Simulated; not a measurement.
CrS4: results and run times by method

CrS4 has 5 atoms, and is taken here with a charge of −2 and with spin multiplicity 1. A run at the RPA@PBE/def2-TZVPD level (232 basis functions) took 7.5 s, on 4 threads of an Arm Neoverse V2, building on an earlier run. Every run below took under a minute.

Neighbour distances: Cr–S 2.10 Å. Single points, computed with an electronic-structure code. Settings: def2-TZVPD (232 functions); no search from other starts; started from an earlier run. Each one ran with 4 threads of an Arm Neoverse V2.

Method     Energy (hartree)  Correlation energy (hartree)  HOMO–LUMO gap (eV)  Wall time  Notes
LDA        −2629.81575       –                             1.27                1.9 s
revPBE-D4  −2637.12505       –                             1.32                3.6 s
r²SCAN-D4  −2637.33955       –                             1.46                9.0 s
HF         −2633.25587       –                             6.78                14 s
PBE0-D4    −2636.63785       –                             2.89                7.0 s
ωB97M-V    −2637.21753       –                             5.72                20 s
ωB97X-V    −2636.96864       –                             6.44                14 s
B2PLYP     −2636.83529       –                             –                   9.5 s      25 frozen orbitals
MP2        −2634.82236       −1.56645                      –                   40 s       25 frozen orbitals
RPA@PBE    −2635.24258       −2.11228                      –                   7.5 s      25 frozen orbitals

No ratio to LDA is drawn for the higher levels, because of a start from an earlier run. The highest filled level lies above zero in at least one run, where the extra charge is then held only by the finite basis.

The RPA@PBE run was launched with:
    dft run in.yaml --threads 4 --pin off --events-out ev --progress --plain --max-ram 3916MiB

Each time is the wall time of a single run on a host shared with other jobs, which makes it rough. The times of the program are those of a development build of December 2026. The results hold for the settings shown, and need not be converged.
